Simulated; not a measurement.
# How long does r²SCAN take for BeSnS2?

The system is a crystal of composition BeSnS2. A relaxation of cell and atoms at the r²SCAN+rVV10 level (8 atoms, 6×6×6 k mesh) took 57 s, on 4 threads of an Arm Neoverse V1.

Starting cell: 8 atoms, space group I4_1/amd, edges of 6.259 Å, angles of 127.1°, 127.1° and 78.1°, 18.89 Å³ per atom. Relaxation of cell and atoms, computed with an electronic-structure code. Settings: plane waves to 500 eV with PAW; a 6×6×6 k mesh; no spin polarisation. r²SCAN+rVV10 took 57 s on 4 threads of an Arm Neoverse V1. Result: relaxed volume 19.49 Å³/atom, gap 1.18 eV.

Starting cell: 8 atoms, space group P1, edges of 6.252, 6.209 and 6.287 Å, angles of 126.1°, 127.9° and 78°, 18.86 Å³ per atom. Relaxation of cell and atoms, run with an electronic-structure code. Further output: fields on a grid. Settings: plane waves to 420 eV with PAW; a 4×4×4 k mesh; no spin polarisation. PBEsol took 69 s on 4 threads of an Arm Neoverse V1. Result: relaxed volume 19.62 Å³/atom, gap 1.42 eV.

The r²SCAN+rVV10 run was launched with `dft run input.yaml --threads 4 --pin off --max-ram 4608MiB --backend cpu --events-out ev --progress --plain --runs-dir out`.

Each time is the wall time of a single run on a host shared with other jobs, which makes it rough. The times of the program are those of a development build of December 2026. Gaps are read on the k mesh, which can miss the band edges. Results belong to these settings; their convergence is not shown here.
